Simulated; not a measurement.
# CH6FGeN: results and run times by method

CH6FGeN (SMILES [NH2][GeH2][CH2]F) has 10 atoms, and is taken here as neutral and with spin multiplicity 1. A run at the CCSD(T)/def2-TZVPP level (225 basis functions) needed 2.4 min, on 4 threads of an Arm Neoverse V1.

Neighbour distances include: Ge–N 1.84 Å, Ge–C 1.98 Å, C–F 1.39 Å, Ge–H 1.54 Å. Single points, run with an electronic-structure code. Each run used 4 threads of an Arm Neoverse V1.

| Method | Basis | Energy (hartree) | Correlation energy (hartree) | HOMO–LUMO gap (eV) | Dipole (D) | Wall time | Notes |
| --- | --- | --- | --- | --- | --- | --- | --- |
| LDA | def2-TZVPP (225 functions) | −2268.74978 | – | 5.36 | – | 1.1 s |  |
| BLYP-D4 | def2-TZVPP (225 functions) | −2273.40845 | – | 5.36 | – | 1.8 s |  |
| B97M-V | def2-TZVPP (225 functions) | −2272.95983 | – | 6.08 | – | 8.0 s |  |
| r²SCAN-D4 | def2-TZVPP (225 functions) | −2273.28767 | – | 6.22 | 1.35 | 3.8 s | also forces |
| CAM-B3LYP-D4 | def2-TZVPP (225 functions) | −2273.45088 | – | 9.99 | – | 2.9 s |  |
| HSE06-D4 | def2-TZVPP (225 functions) | −2272.91704 | – | 6.95 | – | 2.8 s |  |
| PBE0-D4 | def2-TZVPP (225 functions) | −2272.92643 | – | 7.72 | – | 2.4 s |  |
| B2PLYP | def2-TZVPP (225 functions) | −2272.88913 | – | – | – | 4.5 s | 12 frozen orbitals |
| MP2 | def2-QZVPP (440 functions) | −2271.96218 | −1.21554 | – | – | 19 s | 12 frozen orbitals |
| RPA@PBE | def2-TZVPP (225 functions) | −2272.06194 | −1.42915 | – | – | 4.8 s | 12 frozen orbitals |
| CCSD(T) | def2-TZVPP (225 functions) | −2271.65526 | −0.95984 | – | – | 2.4 min | 12 frozen orbitals |

On like hardware and at like settings, B2PLYP/def2-TZVPP took about 4.2 times as long as LDA/def2-TZVPP, RPA@PBE/def2-TZVPP about 4.5 times and CCSD(T)/def2-TZVPP about 140 times. No ratio to LDA/def2-TZVPP is drawn for r²SCAN-D4/def2-TZVPP or MP2/def2-QZVPP, since the runs differ in settings.

Times are wall-clock times, each measured once on a shared host, where other jobs can slow it. The program was a development build of December 2026, and later builds may differ in speed. Unless noted, its times include a search for a lower state from other starts. The results hold for the settings shown, and need not be converged.
